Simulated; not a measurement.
Timings for GeSiH5: PBE, CCSD(T) and more

GeSiH5 has 7 atoms, and is taken here with a charge of −1 and with spin multiplicity 1. A run at the CCSD(T)/def2-TZVP level (115 basis functions) took 11 s, on 1 thread of an Arm Neoverse V2.

Neighbour distances: Ge–Si 2.42 Å, Ge–H 1.57 Å, Si–H 1.55 Å. Single points, computed with an electronic-structure code. Settings: def2-TZVP (115 functions). Each one ran with 1 thread of an Arm Neoverse V2.

Method   Energy (hartree)  Correlation energy (hartree)  Wall time  Notes
PBE      −2369.03757       –                             1.9 s
SVWN5    −2365.16458       –                             1.1 s
r²SCAN   −2369.47386       –                             4.2 s
HF       −2367.19498       –                             0.92 s
B3LYP    −2369.59022       –                             2.4 s
PBE0-D4  −2369.12928       –                             2.1 s
ωB97M-V  −2369.35497       –                             9.6 s
B2PLYP   −2369.00658       –                             4.5 s      14 frozen orbitals
MP2      −2367.58821       −0.39320                      1.6 s      14 frozen orbitals
RPA@PBE  −2367.84743       −0.69629                      3.6 s      14 frozen orbitals
CCSD(T)  −2367.64340       −0.44839                      11 s       14 frozen orbitals

With matching settings and hardware, B2PLYP took about 2.3 times as long as PBE, MP2 about 0.85 times and RPA@PBE about 1.9 times. A ratio under one can come from fewer iterations or a quieter host. No ratio to PBE is drawn for B3LYP or CCSD(T), since the runs differ in settings. MP2 gives 88 % of the correlation energy of CCSD(T).

The CCSD(T) run was launched with:
    dft run in.yaml --threads 1 --pin off --max-ram 3480MiB --events-out events.jsonl --progress --plain --runs-dir runs

Each time is the wall time of a single run on a shared host, where other jobs can slow it. The times of the program are those of a development build of December 2026. Unless noted, its times include a search for a lower state from other starts. The results hold for the settings shown, and need not be converged.
